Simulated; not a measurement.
# B4As4H16: results and run times by method

B4As4H16 has 24 atoms, and is taken here with a charge of −1 and with spin multiplicity 2. A run at the PBE0-D4/def2-SVP level (264 basis functions) finished in 61 s, on 4 threads of an Arm Neoverse V2. Every run below took under five minutes.

Neighbour distances: B–As 2.06 Å, As–H 1.52 Å, B–H 1.22 Å. Single points, computed with an electronic-structure code. Settings: def2-SVP (264 functions); unrestricted; no search from other starts. Hardware for each run: 4 threads of an Arm Neoverse V2.
- PBE-D4 (started from an earlier run): 36 s; energy −9049.81185 hartree
- PBE0-D4: 61 s; energy −9050.12050 hartree
- r²SCAN0-D4 (started from an earlier run): 65 s; energy −9051.18994 hartree

No ratio to PBE-D4 is drawn for PBE0-D4 or r²SCAN0-D4, because of different settings or a start from an earlier run. The highest filled level lies above zero in at least one run, where the extra charge is then held only by the finite basis.

The PBE0-D4 run was launched with `dft run in.yaml --threads 4 --pin off --events-out ev --progress --plain --max-ram 6963MiB`.

Each time is the wall time of a single run on a shared host, where other jobs can slow it. The program was a development build of December 2026, and later builds may differ in speed. Results belong to these settings; their convergence is not shown here.
